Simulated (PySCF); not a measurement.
# Timings for C5H11BO2: BP86 and CAM-B3LYP

C5H11BO2 (SMILES CC(C)=CCB(O)O) has 19 atoms, and is taken here as neutral and with spin multiplicity 1. An NMR calculation at the CAM-B3LYP/pcSseg-1 level (191 basis functions) finished in 24 s in PySCF, on 1 thread of an AMD EPYC 9R45 (Zen 5). Every run below took under a minute.

Neighbour distances include: B–O 1.35 to 1.36 Å, C–C 1.33 to 1.50 Å, B–C 1.60 Å, O–H 0.96 Å. NMR calculation, computed with PySCF 2.14.0 (with in-house routines). Settings: pcSseg-1 (191 functions); density fitting. CAM-B3LYP took 24 s on 1 thread of an AMD EPYC 9R45 (Zen 5). Result: mean C shielding 117.2 ppm, mean H shielding 29.42 ppm, HOMO–LUMO gap 8.92 eV.

Neighbour distances include: B–O 1.35 to 1.36 Å, C–C 1.33 to 1.50 Å, B–C 1.60 Å, O–H 0.96 Å. NMR calculation, run with PySCF 2.14.0 (with in-house routines). Settings: pcSseg-1 (191 functions); density fitting; continuum solvent, dichloromethane. BP86 took 36 s on 1 thread of an Arm Neoverse N1. Result: mean C shielding 115.5 ppm, mean H shielding 29.08 ppm, HOMO–LUMO gap 5.03 eV.

Times are wall-clock times, each measured once on a host shared with other jobs, which makes it rough. The results hold for the settings shown, and need not be converged.
